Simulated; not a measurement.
How long does HSE06 take for Na2NiO2?

The system is a crystal of composition Na2NiO2. A run at the HSE06 level (5 atoms, 6×6×6 k mesh) needed 94 s, on 4 threads of an Intel Xeon Platinum 8488C (Sapphire Rapids).

Cell: 5 atoms, space group Immm, edges of 5.430 Å, angles of 149.8°, 130.6° and 59°, 12.13 Å³ per atom. Single points with forces, stress and bands on a path, run with an electronic-structure code. Settings: no spin polarisation. Hardware for each run: 4 threads of an Intel Xeon Platinum 8488C (Sapphire Rapids).

Method  Basis        k mesh    Gap (eV)  Pressure (GPa)  Largest force (eV/Å)  Wall time  Notes
PBE     PAW, 420 eV  10×10×10  0.71      4.0             0.144                 3.9 s
r²SCAN  PAW, 500 eV  10×10×10  1.29      0.0             0.002                 7.3 s
HF      PAW, 420 eV  6×6×6     11.21     5.3             0.697                 2.2 min
HSE06   PAW, 420 eV  6×6×6     3.26      0.3             0.125                 94 s       also fields on a grid
PBE0    PAW, 420 eV  6×6×6     4.01      0.2             0.127                 93 s       also fields on a grid

No ratio to PBE is drawn for r²SCAN, HSE06 or PBE0, since the runs differ in settings.

Starting cell: 5 atoms, space group Immm, edges of 5.495 Å, angles of 149.7°, 130.4° and 59.2°, 12.65 Å³ per atom. Relaxations of cell and atoms, run with an electronic-structure code. Settings: a 10×10×10 k mesh; no spin polarisation. Each one ran with 4 threads of an Intel Xeon Platinum 8488C (Sapphire Rapids).

Method  Basis        Relaxed volume (Å³/atom)  Gap (eV)  Wall time  Notes
LDA     PAW, 420 eV  11.54                     0.64      29 s       also fields on a grid
r²SCAN  PAW, 500 eV  12.13                     1.29      26 s

No ratio is drawn from the two times, since the runs differ in settings.

The HSE06 run was launched with:
    dft run input.yaml --threads 4 --pin off --max-ram 5529MiB --backend cpu --events-out ev --progress --plain --runs-dir out

Times are wall-clock times, each measured once on a shared host, where other jobs can slow it. The program was a development build of December 2026, and later builds may differ in speed. Gaps are read on the k mesh, which can miss the band edges. The results hold for the settings shown, and need not be converged.
